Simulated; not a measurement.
# What HF and r²SCAN cost for In2H4O2F2

In2H4O2F2 has 10 atoms, and is taken here as neutral and with spin multiplicity 1. A run at the r²SCAN-D4/def2-SVP level (128 basis functions) needed 3.3 s, on 2 threads of an Arm Neoverse V2. Every run below took under ten seconds.

Neighbour distances: In–F 2.27 to 2.45 Å, In–O 1.96 to 2.36 Å, In–H 1.64 Å, O–H 0.96 to 0.97 Å. Single points, computed with an electronic-structure code. Hardware for each run: 2 threads of an Arm Neoverse V2.

| Method | Basis | Energy (hartree) | HOMO–LUMO gap (eV) | Wall time | Notes |
| --- | --- | --- | --- | --- | --- |
| r²SCAN-D4 | def2-SVP (128 functions) | −732.66438 | 4.47 | 3.3 s | no search from other starts; core potential |
| HF | STO-3G (78 functions) | −11711.85807 | – | 1.3 s |  |

No ratio is drawn from the two times, since the runs differ in settings.

The r²SCAN-D4/def2-SVP run was launched with `dft run input.yaml --threads 2 --pin off --max-ram 6090MiB --events-out events.jsonl --progress --plain --runs-dir runs`.

Times are wall-clock times, each measured once on a shared host, where other jobs can slow it. The times of the program are those of a development build of December 2026. Unless noted, its times include a search for a lower state from other starts. The results hold for the settings shown, and need not be converged.
